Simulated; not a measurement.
# How long does r²SCAN take for MgCu6OF11?

The system is a periodic cell of composition MgCu6OF11. A run at the r²SCAN level (19 atoms, 7×6×4 k mesh) finished in 12 min, on 2 threads of an Intel Xeon at 2.5 GHz (Skylake/Cascade Lake).

Cell: 19 atoms, space group P1, edges of 5.150, 5.487 and 8.436 Å, angles of 87.5°, 87.9° and 83°, 12.43 Å³ per atom. Single points with forces, stress, populations and field gradients, computed with an electronic-structure code. Settings: a 7×6×4 k mesh; no spin polarisation. Hardware for each run: 2 threads of an Intel Xeon at 2.5 GHz (Skylake/Cascade Lake).

| Method | Basis | Gap (eV) | Pressure (GPa) | Largest force (eV/Å) | Wall time |
| --- | --- | --- | --- | --- | --- |
| PBE | PAW, 420 eV | none | 0.5 | 0.199 | 6.7 min |
| r²SCAN | PAW, 500 eV | none | −4.7 | 0.390 | 12 min |

No cost ratio is given, since the runs differ in settings.

The r²SCAN run was launched with `dft run input.yaml --threads 2 --pin off --max-ram 5120MiB --backend cpu --events-out ev --progress --plain --runs-dir out`.

Times are wall-clock times, each measured once on a shared host, where other jobs can slow it. The program was a development build of December 2026, and later builds may differ in speed. Results belong to these settings; their convergence is not shown here.
